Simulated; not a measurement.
Timings for CFSSi: r²SCAN, MP2 and more

CFSSi (SMILES F[Si]=C=S) has 4 atoms, and is taken here as neutral and with spin multiplicity 2. A run at the MP2/def2-TZVPP level (146 basis functions) needed 30 s, on 1 thread of an Intel Xeon Platinum 8259CL (Cascade Lake).

Neighbour distances: Si–F 1.64 Å, C–S 1.55 Å, Si–C 1.85 Å. Single points, computed with an electronic-structure code. Settings: unrestricted. Hardware for each run: 1 thread of an Intel Xeon Platinum 8259CL (Cascade Lake).

Method   Basis                       Energy (hartree)  Correlation energy (hartree)  Dipole (D)  Wall time  Notes
PBE0     def2-TZVPD (166 functions)  −825.27776        –                             1.75        18 s       also forces
MP2      def2-TZVPP (146 functions)  −824.46054        −0.63897                      –           30 s       12 frozen orbitals
CCSD(T)  def2-SVP (64 functions)     −823.94956        −0.54821                      –           11 s       12 frozen orbitals

No ratio to PBE0/def2-TZVPD is drawn for MP2/def2-TZVPP or CCSD(T)/def2-SVP, since the runs differ in settings.

Another geometry was used too. Neighbour distances: Si–F 1.62 Å, C–S 1.58 Å, Si–C 1.79 Å. Single point, run with an electronic-structure code. Settings: def2-SVP (64 functions); unrestricted; no search from other starts. r²SCAN-D4 took 3.3 s on 1 thread of an Intel Xeon Platinum 8259CL (Cascade Lake). Result: energy −825.14942 hartree.

The MP2/def2-TZVPP run was launched with:
    dft run input.yaml --threads 1 --pin off --max-ram 2610MiB --events-out events.jsonl --progress --plain --runs-dir runs

Each time is the wall time of a single run on a host shared with other jobs, which makes it rough. The times of the program are those of a development build of December 2026. Unless noted, its times include a search for a lower state from other starts. Results belong to these settings; their convergence is not shown here.
